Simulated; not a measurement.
# GeNH5Se: results and run times by method

GeNH5Se (SMILES [NH2][GeH2][SeH]) has 8 atoms, and is taken here as neutral and with spin multiplicity 1. A run at the CCSD(T)/def2-TZVP level (157 basis functions) took 85 s, on 2 threads of an Intel Xeon at 2.5 GHz (Skylake/Cascade Lake).

Neighbour distances include: Ge–Se 2.36 Å, Ge–N 1.83 Å, Se–H 1.47 Å, Ge–H 1.54 to 1.55 Å. Single points, run with an electronic-structure code. Hardware for each run: 2 threads of an Intel Xeon at 2.5 GHz (Skylake/Cascade Lake).
- PBE0 (def2-TZVPD, 193 functions; also forces): 15 s; energy −4535.76335 hartree, HOMO–LUMO gap 6.55 eV, dipole 2.06 D
- CCSD(T) (def2-TZVP, 157 functions; 19 frozen orbitals): 85 s; energy −4533.41992 hartree, correlation energy −0.78799 hartree

No cost ratio is given, since the runs differ in settings.

Another geometry was used too. Neighbour distances include: Ge–Se 2.32 Å, Ge–N 1.81 Å, Se–H 1.44 Å, Ge–H 1.50 to 1.52 Å. Single point, computed with an electronic-structure code. Settings: def2-SVP (103 functions); no search from other starts. r²SCAN-D4 took 4.6 s on 2 threads of an Intel Xeon at 2.5 GHz (Skylake/Cascade Lake). Result: energy −4535.70162 hartree.

The CCSD(T)/def2-TZVP run was launched with `dft run input.yaml --threads 2 --pin off --max-ram 4350MiB --events-out events.jsonl --progress --plain --runs-dir runs`.

Times are wall-clock times, each measured once on a host shared with other jobs, which makes it rough. The program was a development build of December 2026, and later builds may differ in speed. Unless noted, its times include a search for a lower state from other starts. Results belong to these settings; their convergence is not shown here.
